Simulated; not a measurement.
# The cost of calculations on Li8Nb8O23

The system is a supercell of composition Li8Nb8O23. A run at the HSE06 level (39 atoms, 1×1×1 shifted k mesh) finished in 32 s, on 8 threads of an AMD EPYC 7R13 (Zen 3), building on an earlier run. Every run below took under a minute.

Cell: 39 atoms, edges of 5.550, 11.101 and 11.101 Å, angles of 55.7°, 11.18 Å³ per atom. Single points with forces, run with an electronic-structure code. Settings: a 1×1×1 shifted k mesh; no spin polarisation. Each run used 8 threads of an AMD EPYC 7R13 (Zen 3).

| Method | Basis | Gap (eV) | Largest force (eV/Å) | Wall time | Notes |
| --- | --- | --- | --- | --- | --- |
| PBE | PAW (an earlier set), 550 eV | 0.54 | 0.015 | 4.0 s |  |
| r²SCAN | PAW (an earlier set), 500 eV | 0.63 | 0.271 | 4.8 s |  |
| HSE06 | PAW (an earlier set), 420 eV | 1.08 | 0.724 | 32 s | started from an earlier run; also populations and analysis of states |

No ratio to PBE is drawn for r²SCAN or HSE06, since the runs differ in settings. At one k point in this cell, the results of HSE06 may be off.

The HSE06 run was launched with `dft run input.yaml --threads 8 --pin off --max-ram 19783MiB --backend cpu --events-out ev --progress --plain --runs-dir out`.

Times are wall-clock times, each measured once on a shared host, where other jobs can slow it. The times of the program are those of a development build of December 2026. Gaps lie between the cell's highest filled and lowest empty level on the k mesh. The 1×1×1 mesh is coarse, and a denser one would cost more. The results hold for the settings shown, and need not be converged.
